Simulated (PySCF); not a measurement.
# The cost of calculations on C2H3NO2

C2H3NO2 (SMILES N=COC=O) has 8 atoms, and is taken here as neutral and with spin multiplicity 1. A run at the CCSD(T)/def2-SVPD level (130 basis functions) needed 3.2 min in PySCF, on 1 thread of an Intel Xeon at 2.7 GHz.

Neighbour distances: C–O 1.19 to 1.39 Å, C–N 1.24 Å, N–H 1.02 Å, C–H 1.09 to 1.10 Å. Single points, run with PySCF 2.14.0. Hardware for each run: 1 thread of an Intel Xeon at 2.7 GHz.
- HF (def2-SVP, 85 functions; also forces): 6.0 s; energy −281.42235 hartree, HOMO–LUMO gap 15.51 eV, dipole 2.70 D
- B3LYP (6-31G*, 81 functions; Cartesian functions; also forces): 32 s; energy −283.19089 hartree, HOMO–LUMO gap 6.51 eV, dipole 2.23 D
- PBE0 (def2-SVP, 85 functions; also forces): 32 s; energy −282.67287 hartree, HOMO–LUMO gap 6.95 eV, dipole 2.18 D
- MP2 (def2-SVPD, 130 functions; 5 frozen orbitals; also forces): 41 s; energy −282.25383 hartree, correlation energy −0.81423 hartree
- CCSD(T) (def2-SVPD, 130 functions; 5 frozen orbitals): 3.2 min; energy −282.30731 hartree, correlation energy −0.86771 hartree

With matching settings and hardware, PBE0/def2-SVP took about 5.3 times as long as HF/def2-SVP. No ratio to HF/def2-SVP is drawn for B3LYP/6-31G*, MP2/def2-SVPD or CCSD(T)/def2-SVPD, since the runs differ in settings. MP2/def2-SVPD gives 94 % of the correlation energy of CCSD(T)/def2-SVPD.

The CCSD(T)/def2-SVPD run was launched with `OMP_NUM_THREADS=1 python run.py`.

Each time is the wall time of a single run on a host shared with other jobs, which makes it rough. The results hold for the settings shown, and need not be converged.
